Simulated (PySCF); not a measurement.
C7H14Ge at 2 levels of theory: results, times and hardware

C7H14Ge (SMILES C1CC([CH]2C[CH2][GeH2]2)C1) has 22 atoms, and is taken here as neutral and with spin multiplicity 1. An NMR calculation at the PBE0/pcSseg-1 level (230 basis functions) needed 1.8 min in PySCF, on 1 thread of an Arm Neoverse N1. Every run below took under five minutes.

Neighbour distances: Ge–C 1.98 to 1.99 Å, C–C 1.51 to 1.55 Å, Ge–H 1.54 Å, C–H 1.10 to 1.11 Å. NMR calculations, computed with PySCF 2.14.0 (with in-house routines). Settings: pcSseg-1 (230 functions); density fitting. Each one ran with 1 thread of an Arm Neoverse N1.

Method   Mean C shielding (ppm)  Mean H shielding (ppm)  HOMO–LUMO gap (eV)  Wall time  Notes
PBE0     155.5                   29.04                   7.89                1.8 min    also field gradients and fields on a grid
ωB97X-D  156.6                   29.23                   11.40               2.0 min

No ratio is drawn from the two times, since the runs differ in settings.

Times are wall-clock times, each measured once on a host shared with other jobs, which makes it rough. Results belong to these settings; their convergence is not shown here.
